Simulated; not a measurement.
# How long does r²SCAN take for LiB?

The system is a crystal of composition LiB. A relaxation of cell and atoms at the r²SCAN level (4 atoms, 12×12×14 k mesh) finished in 32 s, on 1 thread of an Arm Neoverse V2. Every run below took under a minute.

Starting cell: 4 atoms, space group P6_3/mmc, edges of 4.010, 4.010 and 3.095 Å, angles of 90°, 90° and 120°, 10.77 Å³ per atom. Relaxations of cell and atoms, run with an electronic-structure code. Settings: no spin polarisation.
- PBE (plane waves to 420 eV with PAW; 15×15×14 mesh; also fields on a grid): 12 s on 1 thread of an Intel Xeon 6975P-C (Granite Rapids); relaxed volume 10.85 Å³/atom, no gap
- PBEsol (plane waves to 420 eV with PAW; 12×12×14 mesh; also fields on a grid): 18 s on 1 thread of an Arm Neoverse V1; relaxed volume 10.69 Å³/atom, no gap
- r²SCAN (plane waves to 500 eV with PAW; 12×12×14 mesh): 32 s on 1 thread of an Arm Neoverse V2; relaxed volume 10.85 Å³/atom, no gap

No ratio to PBE is drawn for r²SCAN, since the runs differ in hardware and settings.

The r²SCAN run was launched with `dft run input.yaml --threads 1 --pin off --max-ram 2560MiB --backend cpu --events-out ev --progress --plain --runs-dir out`.

Each time is the wall time of a single run on a shared host, where other jobs can slow it. The program was a development build of December 2026, and later builds may differ in speed. The results hold for the settings shown, and need not be converged.
